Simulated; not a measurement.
# What PBE and CCSD(T) cost for Mg2Se

Mg2Se has 3 atoms, and is taken here with a charge of +1 and with spin multiplicity 4, which need not be its ground state. A run at the CCSD(T)/def2-TZVPP level (112 basis functions) took 11 s, on 4 threads of an Arm Neoverse V1, building on an earlier run.

Neighbour distances: Mg–Se 2.65 Å. Single points, run with an electronic-structure code. Settings: unrestricted; started from an earlier run. Hardware for each run: 4 threads of an Arm Neoverse V1.

| Method | Basis | Energy (hartree) | Correlation energy (hartree) | Wall time | Notes |
| --- | --- | --- | --- | --- | --- |
| BLYP-D4 | def2-TZVP (112 functions) | −2801.53056 | – | 2.0 s | no search from other starts |
| PBE-D4 | def2-TZVP (112 functions) | −2800.86398 | – | 1.5 s | no search from other starts |
| B97M-V | def2-TZVP (112 functions) | −2800.93647 | – | 6.5 s | no search from other starts |
| r²SCAN-D4 | def2-TZVP (112 functions) | −2801.40759 | – | 4.3 s | no search from other starts |
| HF | def2-TZVP (112 functions) | −2798.89995 | – | 1.1 s | no search from other starts |
| HSE06-D4 | def2-TZVP (112 functions) | −2800.97279 | – | 2.2 s | no search from other starts |
| PBE0-D4 | def2-TZVP (112 functions) | −2800.98029 | – | 3.1 s |  |
| ωB97M-V | def2-TZVP (112 functions) | −2801.30964 | – | 10 s | no search from other starts |
| MP2 | def2-TZVP (112 functions) | −2799.47886 | −0.57891 | 1.3 s | 11 frozen orbitals; no search from other starts |
| RPA@PBE | def2-TZVP (112 functions) | −2799.77965 | −0.91190 | 2.1 s | 11 frozen orbitals; no search from other starts |
| CCSD(T) | def2-TZVPP (112 functions) | −2799.51295 | −0.61300 | 11 s | 11 frozen orbitals; no search from other starts |

No ratio to PBE-D4/def2-TZVP is drawn for the higher levels, because of different settings or a start from an earlier run.

The CCSD(T)/def2-TZVPP run was launched with `dft run in.yaml --threads 4 --pin off --events-out ev --progress --plain --max-ram 3916MiB`.

Times are wall-clock times, each measured once on a host shared with other jobs, which makes it rough. The program was a development build of December 2026, and later builds may differ in speed. Unless noted, its times include a search for a lower state from other starts. Results belong to these settings; their convergence is not shown here.
